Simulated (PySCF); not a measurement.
# What HCTH407 and PBE0 cost for C4H12GeS

C4H12GeS (SMILES C[C](C)(C)[GeH2][SH]) has 18 atoms, and is taken here as neutral and with spin multiplicity 1. An NMR calculation at the PBE0/pcSseg-1 level (193 basis functions) took 36 s in PySCF, on 1 thread of an Arm Neoverse V2. Every run below took under a minute.

Neighbour distances include: Ge–S 2.24 Å, Ge–C 1.98 Å, C–C 1.53 Å, Ge–H 1.54 Å. NMR calculation with field gradients and fields on a grid, run with PySCF 2.14.0 (with in-house routines). Settings: pcSseg-1 (193 functions); density fitting. PBE0 took 36 s on 1 thread of an Arm Neoverse V2. Result: mean C shielding 157.6 ppm, mean H shielding 29.71 ppm, HOMO–LUMO gap 7.49 eV.

Another geometry was used too. Neighbour distances include: Ge–S 2.21 Å, Ge–C 2.03 Å, C–C 1.52 Å, Ge–H 1.51 to 1.52 Å. NMR calculation, computed with PySCF 2.14.0 (with in-house routines). Settings: pcSseg-1 (193 functions); density fitting; continuum solvent, methanol. HCTH407 took 26 s on 1 thread of an Arm Neoverse V1. Result: mean C shielding 153.2 ppm, mean H shielding 29.93 ppm, HOMO–LUMO gap 5.63 eV.

Times are wall-clock times, each measured once on a host shared with other jobs, which makes it rough. Results belong to these settings; their convergence is not shown here.
